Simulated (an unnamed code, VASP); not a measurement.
# How long does r²SCAN take for LiNiS2?

The system is a crystal of composition LiNiS2. A relaxation of the atoms at the r²SCAN level (8 atoms, 9×9×2 k mesh) took 6.0 min in the unnamed code, on 2 threads of an Arm Neoverse V1, building on an earlier run.

Starting cell: 8 atoms, space group P6_3/mmc, edges of 3.129, 3.129 and 13.499 Å, angles of 90°, 90° and 60°, 14.31 Å³ per atom. Relaxation of the atoms, run with the unnamed code. Further output: DOS, Bader charges, populations and fields on a grid. Settings: plane waves to 500 eV with PAW; a 9×9×2 k mesh; spin-polarised; started from an earlier run. r²SCAN took 6.0 min on 2 threads of an Arm Neoverse V1. Result: no gap.

Starting cell: 8 atoms, space group P6_3/mmc, edges of 3.681, 3.681 and 10.039 Å, angles of 90°, 90° and 120°, 14.72 Å³ per atom. Relaxation of cell and atoms, computed with VASP 6.6.1. Further output: populations. Settings: plane waves to 750 eV with PAW (Li_sv, Ni, S); a 6×6×2 k mesh; spin-polarised; PBE. Result: relaxed volume 15.26 Å³/atom, no gap, net moment 1.99 μB.

The r²SCAN run was launched with `dft run input.yaml --threads 2 --pin off --max-ram 4096MiB --backend cpu --events-out ev --progress --plain --runs-dir out`.

Each time is the wall time of a single run on a host shared with other jobs, which makes it rough. The times of the unnamed code are those of a development build of December 2026. Some runs may not have reached the lowest state. Results belong to these settings; their convergence is not shown here.
